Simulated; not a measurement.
CH8GeInN: results and run times by method

CH8GeInN has 12 atoms, and is taken here with a charge of +1 and with spin multiplicity 2. A run at the CCSD(T)/def2-TZVPP level (272 basis functions) finished in 24 s, on one NVIDIA H100 GPU and 2 threads of an AMD EPYC 7R13 (Zen 3). Every run below took under a minute.

Neighbour distances include: In–Ge 2.59 Å, In–N 2.01 Å, In–C 2.15 Å, Ge–H 1.54 Å. Single points, run with an electronic-structure code. Settings: unrestricted; core potential. Each run used one NVIDIA H100 GPU and 2 threads of an AMD EPYC 7R13 (Zen 3).

Method     Basis                       Energy (hartree)  Correlation energy (hartree)  Wall time  Notes
PBE-D4     def2-TZVPP (272 functions)  −2364.11009       –                             5.0 s
r²SCAN-D4  def2-TZVPP (272 functions)  −2364.55287       –                             7.5 s
B3LYP-D4   def2-TZVPP (272 functions)  −2364.67770       –                             4.6 s
PBE0-D4    def2-TZVPP (272 functions)  −2364.16751       –                             6.0 s
ωB97M-V    def2-TZVPP (272 functions)  −2364.30287       –                             19 s
B2PLYP     def2-TZVPP (272 functions)  −2363.86510       –                             12 s       15 frozen orbitals
MP2        def2-QZVPP (525 functions)  −2362.75074       −1.37232                      11 s       15 frozen orbitals
CCSD(T)    def2-TZVPP (272 functions)  −2362.29512       −0.96491                      24 s       15 frozen orbitals

No ratio to PBE-D4/def2-TZVPP is drawn for the higher levels, because of different settings or searches for a lower state.

The CCSD(T)/def2-TZVPP run was launched with:
    dft run in.yaml --threads 2 --pin off --events-out ev --progress --plain --max-ram 22528MiB --backend cuda --devices 0, --max-vram 18GiB

Each time is the wall time of a single run on a host shared with other jobs, which makes it rough. Other jobs may have used the GPU too. The times of the program are those of a development build of December 2026. Unless noted, its times include a search for a lower state from other starts. Results belong to these settings; their convergence is not shown here.
